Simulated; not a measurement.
# C2H8BrGaSi: results and run times by method

C2H8BrGaSi (SMILES [CH3][Ga]([Br])[CH2][SiH3]) has 13 atoms, and is taken here as neutral and with spin multiplicity 1. A run at the CCSD(T)/def2-SVP level (150 basis functions) needed 65 s, on 2 threads of an Arm Neoverse V1. Every run below took under five minutes.

Neighbour distances include: Ga–Br 2.33 Å, Ga–C 1.97 Å, Si–C 1.89 Å, Si–H 1.50 to 1.51 Å. Single points, run with an electronic-structure code. Each run used 2 threads of an Arm Neoverse V1.
- MP2 (def2-TZVPP, 312 functions; 25 frozen orbitals): 17 s; energy −4866.09421 hartree, correlation energy −0.98481 hartree
- CCSD(T) (def2-SVP, 150 functions; 25 frozen orbitals): 65 s; energy −4865.25825 hartree, correlation energy −0.90306 hartree

No cost ratio is given, since the runs differ in settings.

Another geometry was used too. Neighbour distances include: Ga–Br 2.31 Å, Ga–C 2.04 Å, Si–C 1.91 Å, Si–H 1.46 to 1.47 Å. Single point, run with an electronic-structure code. Settings: def2-SVP (150 functions); no search from other starts. r²SCAN-D4 took 3.6 s on 2 threads of an Arm Neoverse V1. Result: energy −4868.79359 hartree, HOMO–LUMO gap 4.87 eV.

The CCSD(T)/def2-SVP run was launched with `dft run input.yaml --threads 2 --pin off --max-ram 5220MiB --events-out events.jsonl --progress --plain --runs-dir runs`.

Times are wall-clock times, each measured once on a shared host, where other jobs can slow it. The times of the program are those of a development build of December 2026. Unless noted, its times include a search for a lower state from other starts. The results hold for the settings shown, and need not be converged.
